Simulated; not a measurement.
# The cost of calculations on CH9AlB2Si

CH9AlB2Si has 14 atoms, and is taken here as neutral and with spin multiplicity 1. A geometry optimisation at the r²SCAN-D4/def2-SVP level (123 basis functions) needed 3.1 min, on 1 thread of an Arm Neoverse V1. Every run below took under five minutes.

Neighbour distances at the start include: Si–C 1.89 Å, Al–C 1.97 Å, Al–B 2.17 to 2.35 Å, B–B 1.54 Å. Geometry optimisations, computed with an electronic-structure code. Settings: def2-SVP (123 functions). Hardware for each run: 1 thread of an Arm Neoverse V1.

| Method | Energy (hartree) | Dipole (D) | Wall time |
| --- | --- | --- | --- |
| PBE-D4 | −624.39411 | 1.78 | 45 s |
| r²SCAN-D4 | −624.71780 | 1.81 | 3.1 min |

No ratio is drawn from the two times, because of possibly different numbers of steps.

The r²SCAN-D4 run was launched with `dft run input.yaml --threads 1 --pin off --max-ram 2560MiB --backend cpu --events-out ev --progress --plain --runs-dir out`.

Times are wall-clock times, each measured once on a shared host, where other jobs can slow it. The times of the program are those of a development build of December 2026. Unless noted, its times include a search for a lower state from other starts. Results belong to these settings; their convergence is not shown here.
